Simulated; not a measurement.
# Timings for AgN2H6: PBE, PBE0 and more

AgN2H6 has 9 atoms, and is taken here with a charge of +2 and with spin multiplicity 2. A run at the PBE0-D4/def2-TZVP level (138 basis functions) finished in 1.7 s, on 4 threads of an Arm Neoverse V2, building on an earlier run.

Neighbour distances: Ag–N 2.12 Å, N–H 1.02 Å. Single points, computed with an electronic-structure code. Settings: def2-TZVP (138 functions); unrestricted; no search from other starts; core potential; started from an earlier run. Each one ran with 4 threads of an Arm Neoverse V2.
- PBE-D4: 1.4 s; energy −259.33222 hartree
- r²SCAN-D4: 3.1 s; energy −259.44304 hartree
- PBE0-D4: 1.7 s; energy −259.31917 hartree

No ratio to PBE-D4 is drawn for r²SCAN-D4 or PBE0-D4, because of a start from an earlier run.

The PBE0-D4 run was launched with `dft run in.yaml --threads 4 --pin off --events-out ev --progress --plain --max-ram 3916MiB`.

Each time is the wall time of a single run on a host shared with other jobs, which makes it rough. The program was a development build of December 2026, and later builds may differ in speed. The results hold for the settings shown, and need not be converged.
